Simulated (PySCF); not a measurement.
How long does PBE0 take for C7H11P?

C7H11P (SMILES CC1C=CP(C)C=C1) has 19 atoms, and is taken here as neutral and with spin multiplicity 1. An NMR calculation at the PBE0/pcSseg-1 level (198 basis functions) needed 29 s in PySCF, on 1 thread of an Arm Neoverse V1. Every run below took under a minute.

Neighbour distances: C–P 1.81 to 1.86 Å, C–C 1.33 to 1.54 Å, C–H 1.08 to 1.10 Å. NMR calculations with field gradients, run with PySCF 2.14.0 (with in-house routines). Settings: pcSseg-1 (198 functions); density fitting. Hardware for each run: 1 thread of an Arm Neoverse V1.

Method   Mean C shielding (ppm)  Mean H shielding (ppm)  HOMO–LUMO gap (eV)  Wall time
LC-ωPBE  98.3                    28.54                   10.95               57 s
PBE0     96.0                    28.44                   6.24                29 s

Each time is the wall time of a single run on a host shared with other jobs, which makes it rough. Results belong to these settings; their convergence is not shown here.
